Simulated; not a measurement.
# C6H6Fe at 7 levels of theory: results, times and hardware

C6H6Fe has 13 atoms, and is taken here with a charge of +1 and with spin multiplicity 4, which need not be its ground state. A run at the B2PLYP/def2-TZVPP level took 1.8 min, on 4 threads of an Arm Neoverse V2. Every run below took under five minutes.

Neighbour distances: Fe–C 2.22 to 2.27 Å, C–C 1.40 to 1.41 Å, C–H 1.08 Å. Single points, run with an electronic-structure code. Settings: def2-TZVPP; unrestricted. Each run used 4 threads of an Arm Neoverse V2.

| Method | Energy (hartree) | Wall time | Notes |
| --- | --- | --- | --- |
| LDA | −1491.20729 | 58 s |  |
| PBE-D4 | −1495.28278 | 61 s |  |
| r²SCAN-D4 | −1495.66232 | 98 s |  |
| B3LYP-D4 | −1495.86179 | 72 s |  |
| PBE0-D4 | −1495.31717 | 72 s |  |
| ωB97M-V | −1495.64243 | 3.6 min |  |
| B2PLYP | −1495.42804 | 1.8 min | 11 frozen orbitals |

No ratio to PBE-D4 is drawn for the higher levels, because of searches for a lower state.

The B2PLYP run was launched with `dft run input.yaml --threads 4 --pin off --max-ram 10240MiB --backend cpu --events-out ev --progress --plain --runs-dir out`.

Times are wall-clock times, each measured once on a host shared with other jobs, which makes it rough. The times of the program are those of a development build of December 2026. Unless noted, its times include a search for a lower state from other starts. The results hold for the settings shown, and need not be converged.
